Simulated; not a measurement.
# The cost of calculations on Ga48N47

The system is a supercell of composition Ga48N47 with a charge of +3 per cell. A run at the HSE06 level (95 atoms, 1×1×1 k mesh) took 54 s, on one NVIDIA H100 GPU and 4 threads of an AMD EPYC 7R13 (Zen 3). Every run below took under five minutes.

Cell: 95 atoms, edges of 9.548, 11.025 and 10.371 Å, angles of 90°, 11.49 Å³ per atom. Single points with forces, populations and analysis of states, run with an electronic-structure code. Settings: no spin polarisation. Each run used one NVIDIA H100 GPU and 4 threads of an AMD EPYC 7R13 (Zen 3).
- LDA (plane waves to 420 eV with PAW; 1×1×1 shifted mesh; symmetry off): 3.9 s; gap 1.25 eV, largest force 0.140 eV/Å
- PBE (plane waves to 420 eV with PAW; 1×1×1 shifted mesh; symmetry off): 4.1 s; gap 1.31 eV, largest force 0.158 eV/Å
- r²SCAN (plane waves to 500 eV with PAW; 1×1×1 shifted mesh; symmetry off): 6.8 s; gap 1.51 eV, largest force 0.084 eV/Å
- HSE06 (plane waves to 420 eV with PAW; 1×1×1 mesh): 54 s; gap 1.79 eV, largest force 0.261 eV/Å
- PBE0 (plane waves to 420 eV with PAW; 1×1×1 shifted mesh; symmetry off): 60 s; gap 2.93 eV, largest force 0.202 eV/Å

No ratio to PBE is drawn for r²SCAN, HSE06 or PBE0, because of different settings or a GPU on a shared host. From PBE to PBE0 the gap goes from 1.31 to 2.93 eV.

The HSE06 run was launched with `dft run in.yaml --threads 4 --pin off --max-ram 42750MiB --runs-dir r --events-out ev --progress --plain --backend cuda --devices 0, --max-vram 37GiB`.

Times are wall-clock times, each measured once on a host shared with other jobs, which makes it rough. Other jobs may have used the GPU too. The program was a development build of December 2026, and later builds may differ in speed. Gaps lie between the cell's highest filled and lowest empty level on the k mesh. The results hold for the settings shown, and need not be converged.
